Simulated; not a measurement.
# Li2ScS2 at 2 levels of theory: results, times and hardware

The system is a crystal of composition Li2ScS2. A run at the r²SCAN level (5 atoms, 12×12×6 k mesh) finished in 14 s, on 1 thread of an Intel Xeon Platinum 8375C (Ice Lake). Every run below took under a minute.

Cell: 5 atoms, space group P-3m1, edges of 3.810, 3.810 and 6.436 Å, angles of 90°, 90° and 120°, 16.19 Å³ per atom. Single points with forces and stress, run with an electronic-structure code. Settings: a 12×12×6 k mesh; no spin polarisation. Each one ran with 1 thread of an Intel Xeon Platinum 8375C (Ice Lake).
- PBE (plane waves to 420 eV with PAW; also bands on a path, DOS, Bader charges and populations): 47 s; no gap, pressure 0.0 GPa, largest force 0.006 eV/Å
- r²SCAN (plane waves to 500 eV with PAW): 14 s; no gap, pressure −0.5 GPa, largest force 0.035 eV/Å

No cost ratio is given, since the runs differ in settings.

The r²SCAN run was launched with `dft run input.yaml --threads 1 --pin off --max-ram 2560MiB --backend cpu --events-out ev --progress --plain --runs-dir out`.

Times are wall-clock times, each measured once on a host shared with other jobs, which makes it rough. The program was a development build of December 2026, and later builds may differ in speed. The results hold for the settings shown, and need not be converged.
